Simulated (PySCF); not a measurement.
# C6H5F: results and run times by method

C6H5F (SMILES C=C1C=CC(F)=C1) has 12 atoms, and is taken here as neutral and with spin multiplicity 1. A TDDFT calculation at the PBE0/def2-SVPD level (183 basis functions) took 15 s in PySCF, on 1 thread of an Arm Neoverse V2. Every run below took under a minute.

Neighbour distances: C–F 1.34 Å, C–C 1.33 to 1.47 Å, C–H 1.07 to 1.08 Å. TDDFT calculations with polarisability, run with PySCF 2.14.0 (with in-house routines). Settings: density fitting. Each one ran with 1 thread of an Arm Neoverse V2.
- PBE0 (def2-SVPD, 183 functions; 6 singlets and 2 triplets): 15 s; lowest singlet excitation 3.41 eV, HOMO–LUMO gap 4.49 eV
- WP04 (MINI, 40 functions; 1 singlet and 5 triplets): 2.2 s; lowest singlet excitation 3.23 eV, HOMO–LUMO gap 3.43 eV

No cost ratio is given, since the runs differ in settings.

Times are wall-clock times, each measured once on a shared host, where other jobs can slow it. The results hold for the settings shown, and need not be converged.
